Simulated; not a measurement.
# C5H8SSe at 3 levels of theory: results, times and hardware

C5H8SSe (SMILES CSC1=CC[Se]C1) has 15 atoms, and is taken here as neutral and with spin multiplicity 1. A run at the CCSD(T)/def2-SVP level (160 basis functions) finished in 64 s, on 4 threads of an Arm Neoverse V1. Every run below took under five minutes.

Neighbour distances: C–Se 1.98 to 1.99 Å, C–S 1.77 to 1.83 Å, C–C 1.34 to 1.51 Å, C–H 1.09 to 1.10 Å. Single points, run with an electronic-structure code. Each one ran with 4 threads of an Arm Neoverse V1.

| Method | Basis | Energy (hartree) | Correlation energy (hartree) | Wall time | Notes |
| --- | --- | --- | --- | --- | --- |
| MP2 | def2-TZVPP (357 functions) | −2992.70877 | −1.28073 | 15 s | 19 frozen orbitals |
| CCSD(T) | def2-SVP (160 functions) | −2991.92615 | −1.15164 | 64 s | 19 frozen orbitals |

No ratio is drawn from the two times, since the runs differ in settings.

Another geometry was used too. Neighbour distances: C–Se 1.98 Å, C–S 1.77 to 1.82 Å, C–C 1.33 to 1.49 Å, C–H 1.08 to 1.09 Å. Single point, computed with an electronic-structure code. Settings: def2-SVP (160 functions); no search from other starts. r²SCAN-D4 took 2.8 s on 4 threads of an Arm Neoverse V1. Result: energy −2994.36003 hartree.

The CCSD(T)/def2-SVP run was launched with `dft run input.yaml --threads 4 --pin off --max-ram 7830MiB --events-out events.jsonl --progress --plain --runs-dir runs`.

Each time is the wall time of a single run on a shared host, where other jobs can slow it. The program was a development build of December 2026, and later builds may differ in speed. Unless noted, its times include a search for a lower state from other starts. Results belong to these settings; their convergence is not shown here.
